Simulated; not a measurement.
# Timings for C4H7NSi: r²SCAN, CCSD(T) and more

C4H7NSi (SMILES [SiH3]c1ccc[nH]1) has 13 atoms, and is taken here as neutral and with spin multiplicity 1. A run at the CCSD(T)/def2-SVP level (123 basis functions) took 20 s, on 2 threads of an Intel Xeon at 2.7 GHz. Every run below took under a minute.

Neighbour distances include: Si–C 1.86 Å, C–N 1.37 to 1.38 Å, C–C 1.39 to 1.42 Å, Si–H 1.49 to 1.50 Å. Single points, computed with an electronic-structure code. Hardware for each run: 2 threads of an Intel Xeon at 2.7 GHz.

| Method | Basis | Energy (hartree) | Correlation energy (hartree) | Wall time | Notes |
| --- | --- | --- | --- | --- | --- |
| MP2 | def2-TZVPP (295 functions) | −499.97160 | −0.97269 | 14 s | 10 frozen orbitals |
| CCSD(T) | def2-SVP (123 functions) | −499.54336 | −0.87688 | 20 s | 10 frozen orbitals |

No ratio is drawn from the two times, since the runs differ in settings.

Another geometry was used too. Neighbour distances include: Si–C 1.87 Å, C–N 1.35 to 1.37 Å, C–C 1.37 to 1.40 Å, Si–H 1.46 to 1.47 Å. Single point, computed with an electronic-structure code. Settings: def2-SVP (123 functions); no search from other starts. r²SCAN-D4 took 2.9 s on 2 threads of an Intel Xeon at 2.7 GHz. Result: energy −500.47317 hartree.

The CCSD(T)/def2-SVP run was launched with `dft run input.yaml --threads 2 --pin off --max-ram 4350MiB --events-out events.jsonl --progress --plain --runs-dir runs`.

Each time is the wall time of a single run on a host shared with other jobs, which makes it rough. The times of the program are those of a development build of December 2026. Unless noted, its times include a search for a lower state from other starts. Results belong to these settings; their convergence is not shown here.
